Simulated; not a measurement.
# What PBE and CCSD(T) cost for CH7Al2NSi

CH7Al2NSi has 12 atoms, and is taken here as neutral and with spin multiplicity 1. A run at the CCSD(T)/def2-TZVPP level (286 basis functions) finished in 89 s, on 4 threads of an Intel Xeon Platinum 8488C (Sapphire Rapids). Every run below took under five minutes.

Neighbour distances include: Al–Si 2.32 to 2.58 Å, Al–Al 2.55 Å, Al–N 1.76 Å, Si–C 1.90 Å. Single points, computed with an electronic-structure code. Each run used 4 threads of an Intel Xeon Platinum 8488C (Sapphire Rapids).

| Method | Basis | Energy (hartree) | Correlation energy (hartree) | HOMO–LUMO gap (eV) | Dipole (D) | Wall time | Notes |
| --- | --- | --- | --- | --- | --- | --- | --- |
| PBE-D4 | def2-TZVPP (286 functions) | −870.95547 | – | 2.64 | 1.97 | 2.4 s | also forces |
| r²SCAN-D4 | def2-TZVPP (286 functions) | −871.36172 | – | 2.91 | 2.00 | 4.2 s | also forces |
| B3LYP-D4 | def2-TZVPP (286 functions) | −871.57438 | – | 3.80 | 2.02 | 4.8 s | also forces |
| PBE0-D4 | def2-TZVPP (286 functions) | −871.03712 | – | 4.11 | – | 3.2 s |  |
| ωB97X-V | def2-TZVPP (286 functions) | −871.32968 | – | 7.87 | – | 7.5 s |  |
| B2PLYP | def2-TZVPP (286 functions) | −871.04704 | – | – | – | 6.0 s | 17 frozen orbitals |
| MP2 | def2-QZVPP (534 functions) | −869.96037 | −0.72355 | – | – | 26 s | 17 frozen orbitals |
| CCSD(T) | def2-TZVPP (286 functions) | −869.97104 | −0.76136 | – | – | 89 s | 17 frozen orbitals |

With matching settings and hardware, r²SCAN-D4/def2-TZVPP took about 1.7 times as long as PBE-D4/def2-TZVPP, and B3LYP-D4/def2-TZVPP about 2.0 times. No ratio to PBE-D4/def2-TZVPP is drawn for the other higher levels, since the runs differ in settings.

The CCSD(T)/def2-TZVPP run was launched with `dft run in.yaml --threads 4 --pin off --events-out ev --progress --plain --max-ram 10444MiB`.

Each time is the wall time of a single run on a host shared with other jobs, which makes it rough. The program was a development build of December 2026, and later builds may differ in speed. Unless noted, its times include a search for a lower state from other starts. The results hold for the settings shown, and need not be converged.
